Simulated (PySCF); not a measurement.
# How long does mPW1PW91 take for C3H17FN2Si4?

C3H17FN2Si4 (SMILES C[SiH](C)N[SiH]([SiH3])N[SiH](C)F) has 27 atoms, and is taken here as neutral and with spin multiplicity 1. An NMR calculation at the mPW1PW91/6-31G* level (190 basis functions) needed 72 s in PySCF, on 1 thread of an Arm Neoverse N1. Every run below took under five minutes.

Neighbour distances include: Si–Si 2.30 Å, Si–F 1.62 Å, Si–N 1.72 to 1.75 Å, Si–C 1.89 to 1.90 Å. NMR calculations, run with PySCF 2.14.0 (with in-house routines). Settings: 6-31G* (190 functions); density fitting. Hardware for each run: 1 thread of an Arm Neoverse N1.

| Method | Mean C shielding (ppm) | Mean H shielding (ppm) | HOMO–LUMO gap (eV) | Wall time |
| --- | --- | --- | --- | --- |
| OPBE | 194.4 | 30.57 | 5.07 | 1.9 min |
| mPW1PW91 | 193.9 | 30.69 | 7.07 | 72 s |

With matching settings and hardware, mPW1PW91 took about 0.64 times as long as OPBE. A ratio under one can come from fewer iterations or a quieter host.

Each time is the wall time of a single run on a shared host, where other jobs can slow it. The results hold for the settings shown, and need not be converged.
